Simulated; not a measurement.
What PBE and RPA@PBE cost for CoHCl2

CoHCl2 has 4 atoms, and is taken here as neutral and with spin multiplicity 7, which need not be its ground state. A run at the RPA@PBE/def2-SVP level (72 basis functions) needed 20 s, on 1 thread of an AMD EPYC 7R13 (Zen 3). Every run below took under five minutes.

Neighbour distances: Co–Cl 2.10 Å, Co–H 1.63 Å. Single points, computed with an electronic-structure code. Settings: def2-SVP (72 functions); unrestricted. Each one ran with 1 thread of an AMD EPYC 7R13 (Zen 3).

Method     Energy (hartree)  Correlation energy (hartree)  Dipole (D)  Wall time  Notes
PBE        −2302.46563       –                             –           17 s
r²SCAN     −2303.01633       –                             0.35        2.1 min    also forces
HF         −2300.25292       –                             –           38 s
B3LYP      −2303.11899       –                             –           11 s
CAM-B3LYP  −2303.13520       –                             –           12 s
ωB97M-V    −2302.89960       –                             0.79        2.6 min    also forces
B2PLYP     −2302.41933       –                             –           25 s       19 frozen orbitals
RPA@PBE    −2300.98680       −0.94158                      –           20 s       19 frozen orbitals

No ratio to PBE is drawn for the higher levels, because of different settings or searches for a lower state.

The RPA@PBE run was launched with:
    dft run in.yaml --threads 1 --pin off --events-out ev --progress --plain --max-ram 4096MiB --backend cpu

Times are wall-clock times, each measured once on a host shared with other jobs, which makes it rough. The program was a development build of December 2026, and later builds may differ in speed. Unless noted, its times include a search for a lower state from other starts. Results belong to these settings; their convergence is not shown here.
